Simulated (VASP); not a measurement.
# The cost of calculations on K4Pt2H8

The system is a disordered cell of composition K4Pt2H8. A run at the r²SCAN level (14 atoms, 3×3×3 shifted k mesh) needed 6.0 min in VASP, with 1 MPI rank on an AMD EPYC 7R13 (Zen 3).

Cell: 14 atoms, edges of 6.939, 5.546 and 7.270 Å, angles of 75.8°, 90.4° and 98.6°, 19.15 Å³ per atom. Single point with forces, stress and fields on a grid, run with VASP 6.6.1. Settings: plane waves to 520 eV with PAW (H, K_sv, Pt); a 2×3×2 k mesh; no spin polarisation. PBE took 83 s with 1 MPI rank on an Intel Xeon 6975P-C (Granite Rapids). Result: no gap, pressure −1.5 GPa, largest force 2.536 eV/Å.

The forces show that the atoms are well away from equilibrium.

Another structure of this composition: 14 atoms, edges of 6.980, 5.856 and 6.320 Å, angles of 95.2°, 100.8° and 90.2°, 18.05 Å³ per atom. Single point with forces and stress, computed with VASP 6.6.1. Settings: plane waves to 440 eV with PAW (H, K_sv, Pt); a 3×3×3 shifted k mesh; no spin polarisation. r²SCAN took 6.0 min with 1 MPI rank on an AMD EPYC 7R13 (Zen 3). Result: gap 0.14 eV, pressure −5.0 GPa, largest force 2.258 eV/Å.

The forces show that the atoms are well away from equilibrium. The time of r²SCAN includes a first step with PBE, which took 97 s. A busy host probably lengthened the run of r²SCAN.

Each step of the r²SCAN run was launched with `mpirun -np 1 vasp_std > vasp.out`.

Each time is the wall time of a single run on a host shared with other jobs, which makes it rough. Gaps lie between the cell's highest filled and lowest empty level on the k mesh. The 2×3×2 mesh is coarse, and a denser one would cost more. Results belong to these settings; their convergence is not shown here.
